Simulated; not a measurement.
# Timings for C2H9NSSi: PBE, CCSD(T) and more

C2H9NSSi (SMILES C[SiH](N)CS) has 14 atoms, and is taken here as neutral and with spin multiplicity 1. A run at the CCSD(T)/def2-TZVPP level (303 basis functions) took 3.2 min, on 4 threads of an Intel Xeon 6975P-C (Granite Rapids). Every run below took under five minutes.

Neighbour distances include: C–S 1.81 Å, Si–N 1.73 Å, Si–C 1.86 to 1.88 Å, S–H 1.35 Å. Single points, run with an electronic-structure code. Each run used 4 threads of an Intel Xeon 6975P-C (Granite Rapids).

| Method | Basis | Energy (hartree) | Correlation energy (hartree) | HOMO–LUMO gap (eV) | Dipole (D) | Wall time | Notes |
| --- | --- | --- | --- | --- | --- | --- | --- |
| PBE-D4 | def2-TZVPP (303 functions) | −823.69502 | – | 4.97 | 2.19 | 2.0 s | also forces |
| r²SCAN-D4 | def2-TZVPP (303 functions) | −824.06075 | – | 5.68 | 2.28 | 3.3 s | also forces |
| B3LYP-D4 | def2-TZVPP (303 functions) | −824.25853 | – | 6.51 | 2.21 | 4.2 s | also forces |
| PBE0-D4 | def2-TZVPP (303 functions) | −823.77762 | – | 7.05 | – | 2.7 s |  |
| ωB97X-V | def2-TZVPP (303 functions) | −824.04901 | – | 11.33 | – | 6.0 s |  |
| B2PLYP | def2-TZVPP (303 functions) | −823.82068 | – | – | – | 5.0 s | 13 frozen orbitals |
| MP2 | def2-QZVPP (581 functions) | −822.98150 | −0.93897 | – | – | 23 s | 13 frozen orbitals |
| CCSD(T) | def2-TZVPP (303 functions) | −822.99037 | −0.97499 | – | – | 3.2 min | 13 frozen orbitals |

On like hardware and at like settings, r²SCAN-D4/def2-TZVPP took about 1.6 times as long as PBE-D4/def2-TZVPP, and B3LYP-D4/def2-TZVPP about 2.1 times. No ratio to PBE-D4/def2-TZVPP is drawn for the other higher levels, since the runs differ in settings.

The CCSD(T)/def2-TZVPP run was launched with `dft run in.yaml --threads 4 --pin off --events-out ev --progress --plain --max-ram 10444MiB`.

Times are wall-clock times, each measured once on a shared host, where other jobs can slow it. The times of the program are those of a development build of December 2026. Unless noted, its times include a search for a lower state from other starts. The results hold for the settings shown, and need not be converged.
